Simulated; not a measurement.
# How long does CCSD(T) take for C2H4INSi?

C2H4INSi has 9 atoms, and is taken here as neutral and with spin multiplicity 1. A run at the CCSD(T)/def2-TZVPP level (241 basis functions) took 4.0 min, on 4 threads of an Arm Neoverse V1. Every run below took under five minutes.

Neighbour distances include: Si–I 2.44 Å, Si–N 1.76 Å, Si–C 1.83 to 2.19 Å, C–N 1.41 Å. Single points, computed with an electronic-structure code. Settings: core potential. Each run used 4 threads of an Arm Neoverse V1.

| Method | Basis | Energy (hartree) | Correlation energy (hartree) | HOMO–LUMO gap (eV) | Dipole (D) | Wall time | Notes |
| --- | --- | --- | --- | --- | --- | --- | --- |
| PBE-D4 | def2-TZVPP (241 functions) | −720.33262 | – | 3.73 | 1.45 | 2.8 s | also forces |
| r²SCAN-D4 | def2-TZVPP (241 functions) | −720.66826 | – | 4.19 | 1.51 | 6.0 s | also forces |
| PBE0-D4 | def2-TZVPP (241 functions) | −720.39533 | – | 5.80 | – | 3.7 s |  |
| ωB97M-V | def2-TZVPP (241 functions) | −720.56408 | – | 9.95 | 1.55 | 14 s | also forces |
| ωB97X-V | def2-TZVPP (241 functions) | −720.55352 | – | 10.21 | – | 9.0 s |  |
| B2PLYP | def2-TZVPP (241 functions) | −720.25109 | – | – | – | 7.0 s | 12 frozen orbitals |
| MP2 | def2-QZVPP (443 functions) | −719.55134 | −1.34676 | – | – | 21 s | 12 frozen orbitals |
| CCSD(T) | def2-TZVPP (241 functions) | −719.35557 | −1.16730 | – | – | 4.0 min | 12 frozen orbitals |

With matching settings and hardware, r²SCAN-D4/def2-TZVPP took about 2.1 times as long as PBE-D4/def2-TZVPP, and ωB97M-V/def2-TZVPP about 4.8 times. No ratio to PBE-D4/def2-TZVPP is drawn for the other higher levels, since the runs differ in settings.

The CCSD(T)/def2-TZVPP run was launched with `dft run in.yaml --threads 4 --pin off --events-out ev --progress --plain --max-ram 10444MiB`.

Each time is the wall time of a single run on a shared host, where other jobs can slow it. The times of the program are those of a development build of December 2026. Unless noted, its times include a search for a lower state from other starts. The results hold for the settings shown, and need not be converged.
